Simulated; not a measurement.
# The cost of calculations on C4H7BO3

C4H7BO3 (SMILES BC1OC(=O)OC1C) has 15 atoms, and is taken here as neutral and with spin multiplicity 3, which need not be its ground state. A run at the PBE0/def2-SVPD level (225 basis functions) finished in 1.9 min, on 2 threads of an Intel Xeon at 2.5 GHz (Skylake/Cascade Lake). Every run below took under five minutes.

Neighbour distances include: C–O 1.19 to 1.44 Å, C–C 1.51 to 1.54 Å, B–C 1.56 Å, C–H 1.10 to 1.12 Å. Single point, run with an electronic-structure code. Settings: def2-SVPD (225 functions); unrestricted. PBE0 took 1.9 min on 2 threads of an Intel Xeon at 2.5 GHz (Skylake/Cascade Lake). Result: energy −406.23728 hartree.

Another geometry was used too. Neighbour distances include: C–O 1.19 to 1.43 Å, C–C 1.53 to 1.55 Å, B–C 1.57 Å, C–H 1.09 to 1.11 Å. Single point, computed with an electronic-structure code. Settings: def2-SVP (147 functions); unrestricted; no search from other starts. r²SCAN-D4 took 13 s on 2 threads of an Intel Xeon at 2.5 GHz (Skylake/Cascade Lake). Result: energy −406.45855 hartree.

The PBE0/def2-SVPD run was launched with `dft run input.yaml --threads 2 --pin off --max-ram 5220MiB --events-out events.jsonl --progress --plain --runs-dir runs`.

Times are wall-clock times, each measured once on a host shared with other jobs, which makes it rough. The program was a development build of December 2026, and later builds may differ in speed. Unless noted, its times include a search for a lower state from other starts. The results hold for the settings shown, and need not be converged.
